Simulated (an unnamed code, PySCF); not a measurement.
The cost of calculations on C4H9Al

C4H9Al (SMILES [CH3][AlH][CH]1CC1) has 14 atoms, and is taken here as neutral and with spin multiplicity 1. A run at the CCSD(T)/def2-TZVPP level (292 basis functions) took 4.1 min in the unnamed code, on 4 threads of an Arm Neoverse V1.

Neighbour distances: Al–C 1.93 to 1.95 Å, C–C 1.48 to 1.52 Å, Al–H 1.59 Å, C–H 1.08 to 1.10 Å. Single points, run with the unnamed code. Each one ran with 4 threads of an Arm Neoverse V1.

Method     Basis                       Energy (hartree)  Correlation energy (hartree)  HOMO–LUMO gap (eV)  Dipole (D)  Wall time  Notes
PBE-D4     def2-TZVPP (292 functions)  −399.94770        –                             4.62                0.77        3.4 s      also forces
r²SCAN-D4  def2-TZVPP (292 functions)  −400.17792        –                             5.19                0.76        6.5 s      also forces
PBE0-D4    def2-TZVPP (292 functions)  −400.00002        –                             6.63                –           3.8 s
ωB97M-V    def2-TZVPP (292 functions)  −400.19449        –                             10.38               0.69        15 s       also forces
ωB97X-V    def2-TZVPP (292 functions)  −400.22156        –                             10.83               –           10 s
B2PLYP     def2-TZVPP (292 functions)  −400.03131        –                             –                   –           7.5 s      9 frozen orbitals
MP2        def2-QZVPP (568 functions)  −399.49059        −0.81725                      –                   –           33 s       9 frozen orbitals
CCSD(T)    def2-TZVPP (292 functions)  −399.51189        −0.85298                      –                   –           4.1 min    9 frozen orbitals

On like hardware and at like settings, r²SCAN-D4/def2-TZVPP took about 1.9 times as long as PBE-D4/def2-TZVPP, and ωB97M-V/def2-TZVPP about 4.4 times. No ratio to PBE-D4/def2-TZVPP is drawn for the other higher levels, since the runs differ in settings.

Another geometry was used too. Neighbour distances: Al–C 1.94 to 1.96 Å, C–C 1.48 to 1.52 Å, Al–H 1.60 Å, C–H 1.09 to 1.10 Å. NMR calculations, run with PySCF 2.14.0 (with in-house routines). Settings: pcSseg-1 (137 functions); density fitting. Hardware for each run: 1 thread of an Arm Neoverse V1.

Method  Mean C shielding (ppm)  Mean H shielding (ppm)  HOMO–LUMO gap (eV)
PBE     180.5                   30.45                   4.56
B3LYP   181.2                   30.74                   6.13

The CCSD(T)/def2-TZVPP run was launched with:
    dft run in.yaml --threads 4 --pin off --events-out ev --progress --plain --max-ram 10444MiB

Times are wall-clock times, each measured once on a shared host, where other jobs can slow it. The unnamed code was a development build of December 2026, and later builds may differ in speed. Unless noted, its times include a search for a lower state from other starts. Results belong to these settings; their convergence is not shown here.
